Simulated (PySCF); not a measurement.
# C7H11F at 2 levels of theory: results, times and hardware

C7H11F (SMILES C=CC1C(C)CC1F) has 19 atoms, and is taken here as neutral and with spin multiplicity 1. An NMR calculation at the PBE0/cc-pVDZ level (167 basis functions) took 28 s in PySCF, on 1 thread of an Arm Neoverse V1.

Neighbour distances: C–F 1.37 Å, C–C 1.32 to 1.56 Å, C–H 1.08 to 1.09 Å. NMR calculations, computed with PySCF 2.14.0 (with in-house routines). Settings: density fitting. Each one ran with 1 thread of an Arm Neoverse V1.

| Method | Basis | Mean C shielding (ppm) | Mean H shielding (ppm) | HOMO–LUMO gap (eV) | Wall time |
| --- | --- | --- | --- | --- | --- |
| B97-D | pcSseg-1 (191 functions) | 110.3 | 28.68 | 5.47 | 48 s |
| PBE0 | cc-pVDZ (167 functions) | 130.0 | 28.63 | 7.66 | 28 s |

No cost ratio is given, since the runs differ in settings.

Each time is the wall time of a single run on a host shared with other jobs, which makes it rough. Results belong to these settings; their convergence is not shown here.
